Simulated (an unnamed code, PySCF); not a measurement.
# How long does CCSD(T) take for CH10OSi3?

CH10OSi3 (SMILES [SiH3]C[SiH2]O[SiH3]) has 15 atoms, and is taken here as neutral and with spin multiplicity 1. A run at the CCSD(T)/def2-SVP level (132 basis functions) finished in 10 s in the unnamed code, on 4 threads of an Arm Neoverse V1.

Neighbour distances: Si–O 1.66 Å, Si–C 1.88 to 1.89 Å, Si–H 1.49 Å, C–H 1.10 to 1.11 Å. Single points, computed with the unnamed code. Hardware for each run: 4 threads of an Arm Neoverse V1.
- MP2 (def2-TZVPP, 328 functions; 17 frozen orbitals): 6.3 s; energy −986.32985 hartree, correlation energy −0.79184 hartree
- CCSD(T) (def2-SVP, 132 functions; 17 frozen orbitals): 10 s; energy −985.80351 hartree, correlation energy −0.72261 hartree

No cost ratio is given, since the runs differ in settings.

Another geometry was used too. Neighbour distances: Si–O 1.66 Å, Si–C 1.87 to 1.88 Å, Si–H 1.49 to 1.50 Å, C–H 1.10 Å. TDDFT calculation with polarisability, computed with PySCF 2.14.0 (with in-house routines). Settings: def2-SVPD (195 functions); density fitting; continuum solvent, acetonitrile; PBE0 (6 singlets). Result: lowest singlet excitation 7.03 eV, HOMO–LUMO gap 8.37 eV.

Another geometry was used too. Neighbour distances: Si–O 1.62 Å, Si–C 1.90 Å, Si–H 1.46 to 1.47 Å, C–H 1.09 Å. Single point, computed with the unnamed code. Settings: def2-SVP (132 functions); no search from other starts. r²SCAN-D4 took 1.8 s on 4 threads of an Arm Neoverse V1. Result: energy −987.38450 hartree.

The CCSD(T)/def2-SVP run was launched with `dft run input.yaml --threads 4 --pin off --max-ram 7830MiB --events-out events.jsonl --progress --plain --runs-dir runs`.

Each time is the wall time of a single run on a shared host, where other jobs can slow it. The times of the unnamed code are those of a development build of December 2026. Unless noted, its times include a search for a lower state from other starts. The results hold for the settings shown, and need not be converged.
